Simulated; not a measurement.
C3H7NO at 2 levels of theory: results, times and hardware

C3H7NO has 12 atoms, and is taken here with a charge of +1 and with spin multiplicity 2. A run at the ωB97M-V/def2-mTZVPP level (140 basis functions) took 6.0 s, on 4 threads of an AMD EPYC 7B13 (Zen 3).

Neighbour distances include: C–O 1.35 Å, C–N 1.43 Å, C–C 1.34 to 1.48 Å, O–H 0.98 Å. Single point, computed with an electronic-structure code. Settings: cc-pVTZ (248 functions); unrestricted. ωB97X took 11 s on 4 threads of an AMD EPYC 7B13 (Zen 3). Result: energy −248.21058 hartree.

Another geometry was used too. Neighbour distances: C–O 1.68 Å, C–N 1.79 Å, C–C 1.67 to 1.85 Å, N–H 1.27 Å. No bond of normal length joins its 6 pieces, which come within 1.22 Å. The geometry need not be a minimum. Single point, computed with an electronic-structure code. Settings: def2-mTZVPP (140 functions); restricted open-shell; density fitting. ωB97M-V took 6.0 s on 4 threads of an AMD EPYC 7B13 (Zen 3). Result: energy −247.73171 hartree.

The ωB97M-V/def2-mTZVPP run was launched with:
    dft run in.yaml --threads 4 --pin off --events-out ev --progress --plain --max-ram 10444MiB

Times are wall-clock times, each measured once on a shared host, where other jobs can slow it. The times of the program are those of a development build of December 2026. Unless noted, its times include a search for a lower state from other starts. Results belong to these settings; their convergence is not shown here.
